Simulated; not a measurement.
CHN2: results and run times by method

CHN2 has 4 atoms, and is taken here as neutral and with spin multiplicity 2. A run at the CCSDT(Q)/cc-pVDZ level (47 basis functions) finished in 8.0 min, on 1 thread of an AMD EPYC. Every run below took under ten minutes.

Neighbour distances: N–N 1.32 Å, C–N 1.32 Å, N–H 1.03 Å. Single points, run with an electronic-structure code. Settings: cc-pVDZ (47 functions). Each one ran with 1 thread of an AMD EPYC.

Method    Energy (hartree)  Correlation energy (hartree)  Wall time  Notes
PBE       −147.79307        –                             24 s       unrestricted
B97M-V    −147.94979        –                             62 s       unrestricted
r²SCAN    −147.89009        –                             43 s       unrestricted
HF        −147.17828        –                             12 s       unrestricted
B3LYP     −147.96434        –                             19 s       unrestricted
HSE06     −147.78809        –                             20 s       unrestricted
ωB97M-V   −147.91154        –                             68 s       unrestricted
B2PLYP    −147.81844        –                             37 s       3 frozen orbitals; unrestricted
RPA@PBE   −147.75069        −0.64144                      28 s       3 frozen orbitals; unrestricted
CCSD(T)   −147.55534        −0.46334                      91 s       3 frozen orbitals; restricted open-shell
CCSDT(Q)  −147.55958        −0.46757                      8.0 min    3 frozen orbitals; restricted open-shell

No ratio to PBE is drawn for the higher levels, because of different settings or searches for a lower state. ⟨S²⟩ of the unrestricted determinant reaches 1.77, against 0.75 for a pure spin state. CCSDT(Q) lies 4.24 millihartree below CCSD(T). A busy host probably lengthened the runs of HF and CCSD(T).

The CCSDT(Q) run was launched with:
    dft run in.yaml --threads 1 --pin off --events-out ev --progress --plain --max-ram 2393MiB

Times are wall-clock times, each measured once on a host shared with other jobs, which makes it rough. The times of the program are those of a development build of December 2026. Unless noted, its times include a search for a lower state from other starts. The results hold for the settings shown, and need not be converged.
